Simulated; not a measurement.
# GeN2H3: results and run times by method

GeN2H3 has 6 atoms, and is taken here as neutral and with spin multiplicity 2. A run at the CCSD(T)/def2-SVP level (75 basis functions) finished in 42 s, on 1 thread of an Intel Xeon at 2.5 GHz (Skylake/Cascade Lake). Every run below took under five minutes.

Neighbour distances: Ge–N 1.76 to 1.81 Å, N–H 1.01 to 1.02 Å. Single points, computed with an electronic-structure code. Settings: def2-TZVP (128 functions); unrestricted. Each one ran with 1 thread of an Arm Neoverse V1.

| Method | Energy (hartree) | Correlation energy (hartree) | Wall time | Notes |
| --- | --- | --- | --- | --- |
| PBE | −2187.87435 | – | 7.5 s |  |
| r²SCAN | −2188.24668 | – | 18 s |  |
| HF | −2186.02396 | – | 15 s |  |
| B3LYP | −2188.36469 | – | 9.9 s |  |
| ωB97M-V | −2188.15419 | – | 64 s |  |
| MP2 | −2186.63614 | −0.61215 | 16 s | 11 frozen orbitals |

No ratio to PBE is drawn for the higher levels, because of searches for a lower state.

Another geometry was used too. Neighbour distances: Ge–N 1.75 to 1.81 Å, N–H 1.01 to 1.02 Å. Single point, computed with an electronic-structure code. Settings: def2-SVP (75 functions); unrestricted. CCSD(T) (11 frozen orbitals) took 42 s on 1 thread of an Intel Xeon at 2.5 GHz (Skylake/Cascade Lake). Result: energy −2186.18727 hartree, correlation energy −0.56942 hartree.

The T1 diagnostic reaches 0.045, so coupled cluster is less dependable here than usual.

The CCSD(T)/def2-SVP run was launched with `dft run input.yaml --threads 1 --pin off --max-ram 2610MiB --events-out events.jsonl --progress --plain --runs-dir runs`.

Times are wall-clock times, each measured once on a shared host, where other jobs can slow it. The program was a development build of December 2026, and later builds may differ in speed. Unless noted, its times include a search for a lower state from other starts. The results hold for the settings shown, and need not be converged.
